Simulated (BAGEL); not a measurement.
# What HF and B3LYP cost for CH6BNP

CH6BNP has 10 atoms, and is taken here with a charge of +1 and with spin multiplicity 1. A run at the B3LYP/cc-pVDZ level (90 basis functions) finished in 10 s in BAGEL, on 1 thread of an Arm Neoverse V1.

Neighbour distances include: B–P 1.90 Å, C–N 1.35 Å, B–N 1.41 Å, P–H 1.38 to 1.39 Å. Single points, computed with BAGEL 1.2.2. Settings: cc-pVDZ (90 functions); density fitting with qzvpp-jkfit. Each one ran with 1 thread of an Arm Neoverse V1.

| Method | Energy (hartree) | HOMO–LUMO gap (eV) | Wall time |
| --- | --- | --- | --- |
| HF | −460.99100 | 9.26 | 1.5 s |
| B3LYP | −462.41683 | 2.85 | 10 s |
| PBE0 | −462.11150 | 3.23 | 9.9 s |

No ratio to HF is drawn for B3LYP or PBE0, because of a very short run.

The B3LYP run was launched with `BAGEL_NUM_THREADS=1 BAGEL calc.json > calc.out`.

Times are wall-clock times, each measured once on a shared host, where other jobs can slow it. The results hold for the settings shown, and need not be converged.
